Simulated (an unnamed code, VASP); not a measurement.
# MoPbTe4: results and run times by method

The system is a crystal of composition MoPbTe4. A relaxation of cell and atoms at the r²SCAN+rVV10 level (6 atoms, 8×8×2 k mesh) finished in 2.0 min in the unnamed code, on 2 threads of an Arm Neoverse V2.

Starting cell: 6 atoms, space group P4/mmm, edges of 3.298, 3.298 and 14.547 Å, angles of 90°, 26.37 Å³ per atom. Relaxation of cell and atoms, run with the unnamed code. Settings: plane waves to 500 eV with PAW; an 8×8×2 k mesh; no spin polarisation. r²SCAN+rVV10 took 2.0 min on 2 threads of an Arm Neoverse V2. Result: relaxed volume 27.52 Å³/atom, no gap.

The cell is the same as at the start above. Single point with forces and stress, computed with VASP 6.6.1. Settings: plane waves to 500 eV with PAW (Mo_sv, Pb_d, Te); a 6×6×2 k mesh; no spin polarisation; PBEsol with 1 MPI rank on an AMD EPYC (Zen 5). Result: no gap, pressure 0.1 GPa, largest force 0.030 eV/Å.

The r²SCAN+rVV10 run was launched with `dft run input.yaml --threads 2 --pin off --max-ram 2211MiB --backend cpu --events-out ev --progress --plain --runs-dir out`.

Each time is the wall time of a single run on a host shared with other jobs, which makes it rough. The times of the unnamed code are those of a development build of December 2026. Results belong to these settings; their convergence is not shown here.
